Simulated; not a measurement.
# How long does CCSD(T) take for AlSiH5O?

AlSiH5O has 8 atoms, and is taken here as neutral and with spin multiplicity 1. A run at the CCSD(T)/def2-TZVPP level (185 basis functions) finished in 28 s, on 2 threads of an Arm Neoverse V2. Every run below took under a minute.

Neighbour distances: Al–O 1.67 Å, Si–H 1.48 to 1.49 Å, O–H 0.95 Å. No bond of normal length joins AlHO and SiH4, which come within 3.26 Å. Single points, computed with an electronic-structure code. Hardware for each run: 2 threads of an Arm Neoverse V2.

| Method | Basis | Energy (hartree) | Correlation energy (hartree) | HOMO–LUMO gap (eV) | Wall time | Notes |
| --- | --- | --- | --- | --- | --- | --- |
| LDA | def2-TZVPP (185 functions) | −607.41897 | – | – | 0.85 s |  |
| PBE-D4 | def2-TZVPP (185 functions) | −609.84715 | – | – | 1.5 s |  |
| B97M-V | def2-TZVPP (185 functions) | −610.06322 | – | – | 7.0 s |  |
| r²SCAN-D4 | def2-TZVPP (185 functions) | −610.12201 | – | – | 2.9 s |  |
| B3LYP-D4 | def2-TZVPP (185 functions) | −610.28527 | – | – | 2.1 s |  |
| PBE0-D4 | def2-TZVPP (185 functions) | −609.89953 | – | 5.73 | 1.9 s |  |
| ωB97M-V | def2-TZVPP (185 functions) | −610.15056 | – | – | 7.5 s |  |
| PBE-QIDH | def2-TZVPP (185 functions) | −609.71109 | – | – | 3.6 s | 11 frozen orbitals |
| MP2 | def2-QZVPP (347 functions) | −609.20676 | −0.48306 | – | 11 s | 11 frozen orbitals |
| RPA@PBE | def2-TZVPP (185 functions) | −609.46312 | −0.80082 | – | 4.1 s | 11 frozen orbitals |
| CCSD(T) | def2-TZVPP (185 functions) | −609.20818 | −0.50456 | – | 28 s | 11 frozen orbitals |

At the same numerical settings on the same kind of machine, PBE-QIDH/def2-TZVPP took about 2.4 times as long as PBE-D4/def2-TZVPP, RPA@PBE/def2-TZVPP about 2.7 times and CCSD(T)/def2-TZVPP about 18 times. No ratio to PBE-D4/def2-TZVPP is drawn for MP2/def2-QZVPP, since the runs differ in settings.

The CCSD(T)/def2-TZVPP run was launched with `dft run in.yaml --threads 2 --pin off --events-out ev --progress --plain --max-ram 4352MiB`.

Each time is the wall time of a single run on a shared host, where other jobs can slow it. The program was a development build of December 2026, and later builds may differ in speed. Unless noted, its times include a search for a lower state from other starts. The results hold for the settings shown, and need not be converged.
